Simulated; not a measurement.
How long does HSE06 take for Mg31SbO32?

The system is a supercell of composition Mg31SbO32. A run at the HSE06 level (64 atoms, 1×1×1 shifted k mesh) finished in 19 s, on one NVIDIA GB200 GPU and 8 threads of an Arm Neoverse V2. Every run below took under a minute.

Cell: 64 atoms, edges of 8.429 Å, angles of 90°, 9.36 Å³ per atom. Single point with forces, populations and analysis of states, computed with an electronic-structure code. Settings: plane waves to 420 eV with PAW; a 1×1×1 shifted k mesh; spin-polarised; symmetry off. HSE06 took 19 s on one NVIDIA GB200 GPU and 8 threads of an Arm Neoverse V2. Result: gap 1.65 eV, largest force 0.119 eV/Å, net moment 1.00 μB.

Starting cell: 64 atoms, edges of 8.429 Å, angles of 90°, 9.36 Å³ per atom. Its atoms' positions may differ from those above. Relaxation of the atoms, run with an electronic-structure code. Further output: populations. Settings: plane waves to 420 eV with PAW; a 1×1×1 shifted k mesh; spin-polarised; symmetry off. PBEsol took 5.1 s on one NVIDIA GB200 GPU and 8 threads of an Arm Neoverse V2. Result: gap 0.53 eV, net moment 1.00 μB.

The HSE06 run was launched with:
    dft run in.yaml --threads 8 --pin off --max-ram 118750MiB --runs-dir r --events-out ev --progress --plain --backend cuda --devices 0, --max-vram 170GiB

Times are wall-clock times, each measured once on a shared host, where other jobs can slow it. Other jobs may have used the GPU too. The program was a development build of December 2026, and later builds may differ in speed. With spin, its times can include a search for a lower state. Gaps lie between the cell's highest filled and lowest empty level on the k mesh. The 1×1×1 mesh is coarse, and a denser one would cost more. Results belong to these settings; their convergence is not shown here.
